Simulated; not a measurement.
# How long does B2PLYP take for CH7BSSi?

CH7BSSi (SMILES B[SiH2]CS) has 11 atoms, and is taken here as neutral and with spin multiplicity 3, which need not be its ground state. A run at the B2PLYP/6-31++G** level (122 basis functions) took 61 s, on 2 threads of an Arm Neoverse V1. Every run below took under five minutes.

Neighbour distances include: C–S 1.81 Å, Si–C 1.89 Å, B–Si 2.01 Å, S–H 1.34 Å. Single points with forces, computed with an electronic-structure code. Settings: unrestricted. Each run used 2 threads of an Arm Neoverse V1.

| Method | Basis | Energy (hartree) | Dipole (D) | Wall time | Notes |
| --- | --- | --- | --- | --- | --- |
| BLYP | def2-TZVPD (226 functions) | −754.67721 | 3.70 | 30 s |  |
| B2PLYP | 6-31++G** (122 functions) | −754.28489 | – | 61 s | 12 frozen orbitals; no search from other starts |

No cost ratio is given, since the runs differ in settings.

The B2PLYP/6-31++G** run was launched with `dft run in.yaml --threads 2 --pin off --events-out ev --progress --plain --max-ram 4352MiB`.

Times are wall-clock times, each measured once on a host shared with other jobs, which makes it rough. The program was a development build of December 2026, and later builds may differ in speed. Unless noted, its times include a search for a lower state from other starts. Results belong to these settings; their convergence is not shown here.
